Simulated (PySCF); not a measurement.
What KT2 and PBE0 cost for C8H16Si

C8H16Si (SMILES C=C(C)C1(C)CCC[SiH2]1) has 25 atoms, and is taken here as neutral and with spin multiplicity 1. An NMR calculation at the PBE0/pcSseg-1 level (240 basis functions) took 59 s in PySCF, on 1 thread of an Arm Neoverse V2. Every run below took under five minutes.

Neighbour distances: Si–C 1.90 to 1.93 Å, C–C 1.34 to 1.54 Å, Si–H 1.50 Å, C–H 1.09 to 1.10 Å. NMR calculations, run with PySCF 2.14.0 (with in-house routines). Settings: pcSseg-1 (240 functions); density fitting. Each run used 1 thread of an Arm Neoverse V2.

Method  Mean C shielding (ppm)  Mean H shielding (ppm)  HOMO–LUMO gap (eV)  Wall time  Notes
KT2     129.3                   28.91                   5.18                68 s
PBE0    129.4                   29.06                   7.24                59 s       also field gradients and fields on a grid

No cost ratio is given, since the runs differ in settings.

Times are wall-clock times, each measured once on a shared host, where other jobs can slow it. Results belong to these settings; their convergence is not shown here.
